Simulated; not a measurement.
# Timings for C2H4F2O2Si: BLYP, CCSD(T) and more

C2H4F2O2Si (SMILES CC(=O)O[SiH](F)F) has 11 atoms, and is taken here as neutral and with spin multiplicity 1. A run at the CCSD(T)/def2-TZVPP level (284 basis functions) finished in 7.0 s, on one NVIDIA H100 GPU and 2 threads of an AMD EPYC 7R13 (Zen 3). Every run below took under ten seconds.

Neighbour distances include: Si–F 1.57 to 1.58 Å, Si–O 1.66 Å, C–O 1.20 to 1.35 Å, C–C 1.49 Å. Single points, run with an electronic-structure code. Each run used one NVIDIA H100 GPU and 2 threads of an AMD EPYC 7R13 (Zen 3).

| Method | Basis | Energy (hartree) | Correlation energy (hartree) | HOMO–LUMO gap (eV) | Dipole (D) | Wall time | Notes |
| --- | --- | --- | --- | --- | --- | --- | --- |
| BLYP-D4 | def2-TZVPP (284 functions) | −718.59699 | – | 5.35 | – | 5.5 s |  |
| revPBE-D4 | def2-TZVPP (284 functions) | −718.46513 | – | 5.35 | – | 6.5 s |  |
| B97M-V | def2-TZVPP (284 functions) | −718.46296 | – | 6.23 | – | 6.5 s |  |
| r²SCAN-D4 | def2-TZVPP (284 functions) | −718.43115 | – | 5.96 | 2.49 | 7.5 s | also forces |
| HSE06-D4 | def2-TZVPP (284 functions) | −718.06420 | – | 7.38 | – | 5.5 s |  |
| PBE0-D4 | def2-TZVPP (284 functions) | −718.09008 | – | 8.18 | – | 3.5 s |  |
| ωB97X-V | def2-TZVPP (284 functions) | −718.46481 | – | 13.06 | – | 5.0 s |  |
| B2PLYP | def2-TZVPP (284 functions) | −718.26870 | – | – | – | 3.7 s | 11 frozen orbitals |
| MP2 | def2-QZVPP (532 functions) | −717.56390 | −1.51145 | – | – | 6.0 s | 11 frozen orbitals |
| RPA@PBE | def2-TZVPP (284 functions) | −718.08042 | −2.14908 | – | – | 7.5 s | 11 frozen orbitals |
| CCSD(T) | def2-TZVPP (284 functions) | −717.48811 | −1.46577 | – | – | 7.0 s | 11 frozen orbitals |

No ratio to BLYP-D4/def2-TZVPP is drawn for the higher levels, because of different settings or a GPU on a shared host.

The CCSD(T)/def2-TZVPP run was launched with `dft run in.yaml --threads 2 --pin off --events-out ev --progress --plain --max-ram 32768MiB --backend cuda --devices 0, --max-vram 18GiB`.

Each time is the wall time of a single run on a host shared with other jobs, which makes it rough. Other jobs may have used the GPU too. The program was a development build of December 2026, and later builds may differ in speed. Unless noted, its times include a search for a lower state from other starts. Results belong to these settings; their convergence is not shown here.
